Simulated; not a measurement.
The cost of calculations on C3H5FGe

C3H5FGe (SMILES [F][GeH2][C]1=CC1) has 10 atoms, and is taken here as neutral and with spin multiplicity 1. A run at the CCSD(T)/def2-TZVPP level (242 basis functions) needed 3.5 min, on 4 threads of an Intel Xeon Platinum 8488C (Sapphire Rapids). Every run below took under five minutes.

Neighbour distances include: Ge–F 1.74 Å, Ge–C 1.90 Å, C–C 1.29 to 1.52 Å, Ge–H 1.53 Å. Single points, run with an electronic-structure code. Each run used 4 threads of an Intel Xeon Platinum 8488C (Sapphire Rapids).

Method      Basis                       Energy (hartree)  Correlation energy (hartree)  HOMO–LUMO gap (eV)  Dipole (D)  Wall time  Notes
BLYP-D4     def2-TZVPP (242 functions)  −2294.20881       –                             4.77                –           3.1 s
revPBE-D4   def2-TZVPP (242 functions)  −2293.99620       –                             4.80                –           3.1 s
B97M-V      def2-TZVPP (242 functions)  −2293.78566       –                             5.24                –           11 s
r²SCAN-D4   def2-TZVPP (242 functions)  −2294.08128       –                             5.14                1.79        6.0 s      also forces
HSE06-D4    def2-TZVPP (242 functions)  −2293.69478       –                             6.12                –           5.5 s
PBE0-D4     def2-TZVPP (242 functions)  −2293.70578       –                             6.90                –           4.8 s
r²SCAN0-D4  def2-TZVPP (242 functions)  −2294.03633       –                             7.13                –           6.5 s
B2PLYP      def2-TZVPP (242 functions)  −2293.67390       –                             –                   –           8.5 s      13 frozen orbitals
MP2         def2-QZVPP (467 functions)  −2292.70315       −1.29966                      –                   –           37 s       13 frozen orbitals
RPA@PBE     def2-TZVPP (242 functions)  −2292.82847       −1.54656                      –                   –           9.0 s      13 frozen orbitals
CCSD(T)     def2-TZVPP (242 functions)  −2292.39695       −1.04540                      –                   –           3.5 min    13 frozen orbitals

With matching settings and hardware, r²SCAN0-D4/def2-TZVPP took about 0.62 times as long as B97M-V/def2-TZVPP, B2PLYP/def2-TZVPP about 0.81 times and CCSD(T)/def2-TZVPP about 20 times. A ratio under one can come from fewer iterations or a quieter host. No ratio to B97M-V/def2-TZVPP is drawn for the other higher levels, because of different settings or possibly different loads on the hosts.

Each time is the wall time of a single run on a shared host, where other jobs can slow it. The program was a development build of December 2026, and later builds may differ in speed. Unless noted, its times include a search for a lower state from other starts. Results belong to these settings; their convergence is not shown here.
